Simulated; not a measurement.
# What HF and r²SCAN cost for GaSi2H4F

GaSi2H4F (SMILES [F][GaH][Si][SiH3]) has 8 atoms, and is taken here as neutral and with spin multiplicity 1. A run at the r²SCAN-D4/def2-SVP level (102 basis functions) needed 0.98 s, on 2 threads of an Intel Xeon 6975P-C (Granite Rapids).

Neighbour distances include: Ga–Si 2.44 Å, Ga–F 1.83 Å, Si–Si 2.38 Å, Ga–H 1.65 Å. Single points, run with an electronic-structure code. Each run used 2 threads of an Intel Xeon 6975P-C (Granite Rapids).

| Method | Basis | Energy (hartree) | HOMO–LUMO gap (eV) | Wall time | Notes |
| --- | --- | --- | --- | --- | --- |
| r²SCAN-D4 | def2-SVP (102 functions) | −2605.44156 | 1.75 | 0.98 s | no search from other starts |
| HF | STO-3G (45 functions) | −2572.36727 | – | 0.20 s |  |

No ratio is drawn from the two times, since the runs differ in settings.

The r²SCAN-D4/def2-SVP run was launched with `dft run input.yaml --threads 2 --pin off --max-ram 4350MiB --events-out events.jsonl --progress --plain --runs-dir runs`.

Each time is the wall time of a single run on a shared host, where other jobs can slow it. The times of the program are those of a development build of December 2026. Unless noted, its times include a search for a lower state from other starts. Results belong to these settings; their convergence is not shown here.
